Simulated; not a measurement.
# What PBE and RPA@PBE cost for Ag3Cl4

Ag3Cl4 has 7 atoms, and is taken here as neutral and with spin multiplicity 2. A run at the RPA@PBE/def2-TZVP level (268 basis functions) took 31 s, on 4 threads of an Arm Neoverse V1, building on an earlier run. Every run below took under a minute.

Neighbour distances: Ag–Ag 2.97 Å, Ag–Cl 2.47 to 2.69 Å. Single points, computed with an electronic-structure code. Settings: def2-TZVP (268 functions); unrestricted; no search from other starts; core potential; started from an earlier run. Each run used 4 threads of an Arm Neoverse V1.

| Method | Energy (hartree) | Correlation energy (hartree) | Dipole (D) | Wall time | Notes |
| --- | --- | --- | --- | --- | --- |
| PBE-D4 | −2281.34929 | – | 0.11 | 13 s | also forces |
| r²SCAN-D4 | −2282.09217 | – | – | 29 s |  |
| LC-ωPBE | −2281.58048 | – | – | 42 s |  |
| PBE0-D4 | −2281.42449 | – | – | 24 s |  |
| r²SCANh-D4 | −2282.03085 | – | – | 38 s |  |
| MP2 | −2278.77698 | −2.20962 | – | 29 s | 20 frozen orbitals |
| RPA@PBE | −2279.58133 | −3.16479 | – | 31 s | 20 frozen orbitals |

No ratio to PBE-D4 is drawn for the higher levels, since the runs differ in settings.

The RPA@PBE run was launched with `dft run in.yaml --threads 4 --pin off --events-out ev --progress --plain --max-ram 4787MiB`.

Each time is the wall time of a single run on a shared host, where other jobs can slow it. The program was a development build of December 2026, and later builds may differ in speed. Results belong to these settings; their convergence is not shown here.
